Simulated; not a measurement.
# GeSiHO at 13 levels of theory: results, times and hardware

GeSiHO has 4 atoms, and is taken here as neutral and with spin multiplicity 6, which need not be its ground state. A run at the CCSDT(Q)/cc-pVDZ level (64 basis functions) finished in 1.7 min, on 1 thread of an Arm Neoverse V1.

Neighbour distances: Ge–Si 2.37 Å, Si–O 1.58 Å, Ge–H 1.57 Å. Single points, computed with an electronic-structure code. Each run used 1 thread of an Arm Neoverse V1.

| Method | Basis | Energy (hartree) | Correlation energy (hartree) | Dipole (D) | Wall time | Notes |
| --- | --- | --- | --- | --- | --- | --- |
| PBE | cc-pVDZ (64 functions) | −2441.49875 | – | – | 8.5 s | unrestricted |
| r²SCAN | cc-pVDZ (64 functions) | −2441.97208 | – | 1.81 | 16 s | unrestricted; also forces |
| HF | cc-pVDZ (64 functions) | −2439.52351 | – | – | 4.0 s | unrestricted |
| B3LYP | cc-pVDZ (64 functions) | −2442.08882 | – | – | 4.5 s | unrestricted |
| BHLYP | cc-pVDZ (64 functions) | −2441.97196 | – | – | 4.5 s | unrestricted |
| r²SCANh | cc-pVDZ (64 functions) | −2441.95720 | – | – | 8.5 s | unrestricted |
| B2PLYP | cc-pVDZ (64 functions) | −2441.41872 | – | – | 5.5 s | 20 frozen orbitals; unrestricted |
| MP2 | cc-pVDZ (64 functions) | −2439.80082 | −0.27731 | – | 7.5 s | 15 frozen orbitals; unrestricted |
| RPA@PBE | cc-pVDZ (64 functions) | −2439.97345 | −0.51753 | – | 13 s | 20 frozen orbitals; unrestricted |
| SC-NEVPT2(13,11) | cc-pVDZ (64 functions) | −2439.77434 | – | – | 31 s | frozen core; restricted open-shell |
| CCSD(T) | cc-pVDZ (64 functions) | −2439.83267 | −0.32013 | – | 31 s | 20 frozen orbitals; restricted open-shell; also forces |
| CCSDT | STO-3G (33 functions) | −2411.62215 | −0.08291 | – | 30 s | no frozen orbitals; unrestricted; no search from other starts; density fitting |
| CCSDT(Q) | cc-pVDZ (64 functions) | −2439.83669 | −0.31317 | – | 1.7 min | 20 frozen orbitals; unrestricted |

No ratio to PBE/cc-pVDZ is drawn for the higher levels, because of different settings or searches for a lower state. The T1 diagnostic reaches 0.063, so coupled cluster is less dependable here than usual.

The CCSDT(Q)/cc-pVDZ run was launched with `dft run in.yaml --threads 1 --pin off --events-out ev --progress --plain --max-ram 2393MiB`.

Times are wall-clock times, each measured once on a host shared with other jobs, which makes it rough. The times of the program are those of a development build of December 2026. Unless noted, its times include a search for a lower state from other starts. The results hold for the settings shown, and need not be converged.
